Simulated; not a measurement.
# C3H5Ge: results and run times by method

C3H5Ge (SMILES [CH2]1[CH]2[CH2][Ge+]12) has 9 atoms, and is taken here with a charge of +1 and with spin multiplicity 3, which need not be its ground state. A run at the PBE0/def2-TZVPD level (210 basis functions) took 31 s, on 2 threads of an Intel Xeon at 2.5 GHz (Skylake/Cascade Lake). Every run below took under a minute.

Neighbour distances: Ge–C 2.18 to 2.27 Å, C–C 1.42 Å, C–H 1.09 to 1.10 Å. Single point, computed with an electronic-structure code. Settings: def2-TZVPD (210 functions); unrestricted. PBE0 took 31 s on 2 threads of an Intel Xeon at 2.5 GHz (Skylake/Cascade Lake). Result: energy −2193.56686 hartree.

Another geometry was used too. Neighbour distances: Ge–C 2.15 to 2.28 Å, C–C 1.42 Å, C–H 1.09 Å. Single point, run with an electronic-structure code. Settings: def2-SVP (99 functions); unrestricted; no search from other starts. r²SCAN-D4 took 6.0 s on 2 threads of an Intel Xeon at 2.5 GHz (Skylake/Cascade Lake). Result: energy −2193.49519 hartree.

The PBE0/def2-TZVPD run was launched with `dft run input.yaml --threads 2 --pin off --max-ram 4350MiB --events-out events.jsonl --progress --plain --runs-dir runs`.

Times are wall-clock times, each measured once on a shared host, where other jobs can slow it. The program was a development build of December 2026, and later builds may differ in speed. Unless noted, its times include a search for a lower state from other starts. Results belong to these settings; their convergence is not shown here.
